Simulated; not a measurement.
# FeS at 3 levels of theory: results, times and hardware

The system is a crystal of composition FeS. A run at the r²SCAN level (2 atoms, 14×14×14 k mesh) finished in 3.9 min, on 1 thread of an Intel Xeon Platinum 8259CL (Cascade Lake).

Cell: 2 atoms, space group F-43m, edges of 3.496 Å, angles of 60°, 15.10 Å³ per atom. Single points with forces, stress and bands on a path, computed with an electronic-structure code. Settings: all-electron LAPW; a 14×14×14 k mesh; spin-polarised. Hardware for each run: 1 thread of an Intel Xeon Platinum 8259CL (Cascade Lake).

| Method | Gap (eV) | Pressure (GPa) | Net moment (μB) | Wall time |
| --- | --- | --- | --- | --- |
| LDA | none | −10.3 | 0.00 | 99 s |
| PBEsol | none | −6.4 | 0.09 | 2.2 min |
| r²SCAN | none | 2.7 | 1.06 | 3.9 min |

No ratio to LDA is drawn for r²SCAN, because of possibly different states.

The r²SCAN run was launched with `dft run input.yaml --threads 1 --pin off --max-ram 3072MiB --backend cpu --events-out ev --progress --plain --runs-dir out`.

Times are wall-clock times, each measured once on a host shared with other jobs, which makes it rough. The times of the program are those of a development build of December 2026. With spin, its times can include a search for a lower state. Some runs may not have reached the lowest state. The results hold for the settings shown, and need not be converged.
